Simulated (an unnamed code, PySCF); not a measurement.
# Timings for C4H12BP: KT2, PBE0 and more

C4H12BP (SMILES [PH3+][BH2-]C1CCC1) has 18 atoms, and is taken here as neutral and with spin multiplicity 1. An NMR calculation at the PBE0/pcSseg-1 level (169 basis functions) needed 38 s in PySCF, on 1 thread of an Arm Neoverse N1.

Neighbour distances include: B–P 1.95 Å, C–C 1.54 to 1.56 Å, B–C 1.61 Å, P–H 1.42 Å. NMR calculations, run with PySCF 2.14.0 (with in-house routines). Settings: pcSseg-1 (169 functions); density fitting. Each one ran with 1 thread of an Arm Neoverse N1.
- KT2: 49 s; mean C shielding 155.5 ppm, mean H shielding 28.67 ppm, HOMO–LUMO gap 5.54 eV
- PBE0 (continuum solvent, dimethylsulfoxide): 38 s; mean C shielding 161.2 ppm, mean H shielding 28.92 ppm, HOMO–LUMO gap 8.30 eV

No cost ratio is given, since the runs differ in settings.

Another geometry was used too. Neighbour distances include: B–P 1.93 Å, C–C 1.53 to 1.54 Å, B–C 1.63 Å, P–H 1.38 Å. Single point, run with the unnamed code. Settings: def2-SVP (148 functions); no search from other starts. r²SCAN-D4 result: energy −525.40744 hartree, HOMO–LUMO gap 6.18 eV.

The r²SCAN-D4/def2-SVP run was launched with `dft run input.yaml --threads 2 --pin off --max-ram 5220MiB --events-out events.jsonl --progress --plain --runs-dir runs`.

Each time is the wall time of a single run on a shared host, where other jobs can slow it. Results belong to these settings; their convergence is not shown here.
